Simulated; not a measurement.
What HF and r²SCAN cost for BSi2H5F

BSi2H5F has 9 atoms, and is taken here with a charge of +1 and with spin multiplicity 1. A run at the r²SCAN-D4/def2-SVP level (89 basis functions) took 1.7 s, on 1 thread of an Intel Xeon Platinum 8488C (Sapphire Rapids). Every run below took under ten seconds.

Neighbour distances: Si–F 1.62 Å, B–Si 1.87 to 2.09 Å, Si–H 1.45 to 1.48 Å, B–H 1.18 Å. Single points, run with an electronic-structure code. Each one ran with 1 thread of an Intel Xeon Platinum 8488C (Sapphire Rapids).

Method     Basis                    Energy (hartree)  Wall time  Notes
r²SCAN-D4  def2-SVP (89 functions)  −705.93429        1.7 s      no search from other starts
HF         STO-3G (33 functions)    −696.22646        0.18 s

No cost ratio is given, since the runs differ in settings.

The r²SCAN-D4/def2-SVP run was launched with:
    dft run input.yaml --threads 1 --pin off --max-ram 2610MiB --events-out events.jsonl --progress --plain --runs-dir runs

Times are wall-clock times, each measured once on a shared host, where other jobs can slow it. The times of the program are those of a development build of December 2026. Unless noted, its times include a search for a lower state from other starts. Results belong to these settings; their convergence is not shown here.
